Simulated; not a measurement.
# What PBE and CCSD(T) cost for Zn2N2H6

Zn2N2H6 has 10 atoms, and is taken here as neutral and with spin multiplicity 1. A run at the CCSD(T)/def2-TZVP level (194 basis functions) took 95 s, on 4 threads of an Arm Neoverse V1, building on an earlier run. Every run below took under five minutes.

Neighbour distances: Zn–Zn 2.90 Å, Zn–N 2.03 Å, Zn–H 1.56 Å, N–H 1.02 Å. Single points, computed with an electronic-structure code. Settings: def2-TZVP (194 functions); no search from other starts; started from an earlier run. Each run used 4 threads of an Arm Neoverse V1.

| Method | Energy (hartree) | Correlation energy (hartree) | HOMO–LUMO gap (eV) | Wall time | Notes |
| --- | --- | --- | --- | --- | --- |
| PBE-D4 | −3671.32032 | – | 4.48 | 2.4 s |  |
| B97M-V | −3671.26158 | – | 4.86 | 11 s |  |
| r²SCAN-D4 | −3671.90516 | – | 5.11 | 4.8 s |  |
| HF | −3668.07150 | – | 11.67 | 2.4 s |  |
| HSE06-D4 | −3671.35581 | – | 5.70 | 3.7 s |  |
| PBE0-D4 | −3671.36596 | – | 6.45 | 3.8 s |  |
| ωB97M-V | −3671.74294 | – | 9.93 | 12 s |  |
| B2PLYP | −3671.28518 | – | – | 6.0 s | 20 frozen orbitals |
| RPA@PBE | −3669.76989 | −1.80054 | – | 5.5 s | 20 frozen orbitals |
| CCSD(T) | −3669.35938 | −1.28783 | – | 95 s | 20 frozen orbitals |

No ratio to PBE-D4 is drawn for the higher levels, because of a start from an earlier run.

The CCSD(T) run was launched with `dft run in.yaml --threads 4 --pin off --events-out ev --progress --plain --max-ram 3916MiB`.

Times are wall-clock times, each measured once on a shared host, where other jobs can slow it. The program was a development build of December 2026, and later builds may differ in speed. The results hold for the settings shown, and need not be converged.
